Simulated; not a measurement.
What PBE and BHLYP cost for Si2H6Cl2

Si2H6Cl2 has 10 atoms, and is taken here as neutral and with spin multiplicity 1. A geometry optimisation at the BHLYP-D4/def2-SVPD level (150 basis functions) took 2.0 min, on 1 thread of an Arm Neoverse V1. Every run below took under five minutes.

Neighbour distances at the start: Si–Cl 2.10 Å, Si–H 1.50 Å. No bond of normal length joins SiH3Cl and SiH3Cl, which come within 2.95 Å. Geometry optimisation, computed with an electronic-structure code. Settings: def2-SVPD (150 functions). BHLYP-D4 took 2.0 min on 1 thread of an Arm Neoverse V1. Result: energy −1502.61805 hartree, dipole 1.93 D.

Another geometry was used too. Neighbour distances: Si–Cl 2.10 Å, Si–H 1.50 Å. No bond of normal length joins SiH3Cl and SiH3Cl, which come within 1.96 Å. Single point with forces, run with an electronic-structure code. Settings: def2-SVPD (150 functions). PBE-D4 took 6.2 s on 1 thread of an Arm Neoverse V1. Result: energy −1501.90247 hartree, dipole 2.15 D.

The BHLYP-D4 run was launched with:
    dft run input.yaml --threads 1 --pin off --max-ram 2560MiB --backend cpu --events-out ev --progress --plain --runs-dir out

Times are wall-clock times, each measured once on a host shared with other jobs, which makes it rough. The program was a development build of December 2026, and later builds may differ in speed. Unless noted, its times include a search for a lower state from other starts. Results belong to these settings; their convergence is not shown here.
